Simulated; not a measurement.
# What PBE and PBE0 cost for BClF3

BClF3 has 5 atoms, and is taken here as neutral and with spin multiplicity 2. A geometry optimisation at the PBE0-D4/def2-SVP level (74 basis functions) took 26 s, on 2 threads of an Arm Neoverse V2. Every run below took under five minutes.

Neighbour distances at the start: B–Cl 1.74 Å, B–F 1.31 to 1.32 Å. No bond of normal length joins BClF2 and F, which come within 2.34 Å. Geometry optimisation, computed with an electronic-structure code. Settings: def2-SVP (74 functions); unrestricted. PBE0-D4 took 26 s on 2 threads of an Arm Neoverse V2. Result: energy −783.76120 hartree, dipole 0.31 D.

Neighbour distances at the start: B–Cl 1.82 Å, B–F 1.32 Å. No bond of normal length joins BClF2 and F, which come within 2.69 Å. Geometry optimisation, computed with an electronic-structure code. Settings: def2-SVP (74 functions); unrestricted. PBE took 87 s on 2 threads of an Arm Neoverse V1. Result: energy −783.79090 hartree, dipole 0.32 D.

The PBE0-D4 run was launched with `dft run input.yaml --threads 2 --pin off --max-ram 3072MiB --backend cpu --events-out ev --progress --plain --runs-dir out`.

Times are wall-clock times, each measured once on a host shared with other jobs, which makes it rough. The times of the program are those of a development build of December 2026. Unless noted, its times include a search for a lower state from other starts. Results belong to these settings; their convergence is not shown here.
